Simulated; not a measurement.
# The cost of calculations on C14H8O2

C14H8O2 (SMILES O=C1C(=O)c2ccccc2-c2ccccc21) has 24 atoms, and is taken here as neutral and with spin multiplicity 3, which need not be its ground state. A run at the PBE0-D4/def2-SVP level (264 basis functions) took 25 s, on 4 threads of an Arm Neoverse V2. Every run below took under a minute.

Neighbour distances: C–O 1.22 Å, C–C 1.40 to 1.55 Å, C–H 1.10 Å. Single points, run with an electronic-structure code. Settings: def2-SVP (264 functions); unrestricted; no search from other starts. Each one ran with 4 threads of an Arm Neoverse V2.

| Method | Energy (hartree) | Wall time | Notes |
| --- | --- | --- | --- |
| PBE-D4 | −687.42649 | 13 s | started from an earlier run |
| PBE0-D4 | −687.43911 | 25 s |  |

No cost ratio is given, since the runs differ in settings.

The PBE0-D4 run was launched with `dft run in.yaml --threads 4 --pin off --events-out ev --progress --plain --max-ram 6963MiB`.

Times are wall-clock times, each measured once on a shared host, where other jobs can slow it. The times of the program are those of a development build of December 2026. The results hold for the settings shown, and need not be converged.
